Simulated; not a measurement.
# What PBE and r²SCAN cost for MgCd2S3

The system is a crystal of composition MgCd2S3. A run at the r²SCAN level (6 atoms, 12×12×4 k mesh) finished in 1.7 min, on 1 thread of an Intel Xeon at 2.5 GHz (Skylake/Cascade Lake), building on an earlier run. Every run below took under five minutes.

Cell: 6 atoms, space group P-3m1, edges of 3.827, 3.827 and 9.381 Å, angles of 90°, 90° and 120°, 19.83 Å³ per atom. Single points with bands on a path, run with an electronic-structure code. Settings: a 12×12×4 k mesh; no spin polarisation. Hardware for each run: 1 thread of an Intel Xeon at 2.5 GHz (Skylake/Cascade Lake).

| Method | Basis | Gap (eV) | Pressure (GPa) | Largest force (eV/Å) | Wall time | Notes |
| --- | --- | --- | --- | --- | --- | --- |
| LDA | PAW, 420 eV | 0.65 | −5.8 | 0.198 | 3.2 min | also forces, stress, DOS, Bader charges, populations and fields on a grid |
| PBE | PAW, 420 eV | 0.92 | 0.0 | 0.000 | 3.6 min | also forces, stress, DOS, Bader charges and populations |
| r²SCAN | PAW, 500 eV | 1.43 | – | – | 1.7 min | started from an earlier run |

No ratio to PBE is drawn for r²SCAN, since the runs differ in settings.

The r²SCAN run was launched with `dft run input.yaml --threads 1 --pin off --max-ram 2560MiB --backend cpu --events-out ev --progress --plain --runs-dir out`.

Each time is the wall time of a single run on a shared host, where other jobs can slow it. The times of the program are those of a development build of December 2026. Gaps are read on the k mesh, which can miss the band edges. Results belong to these settings; their convergence is not shown here.
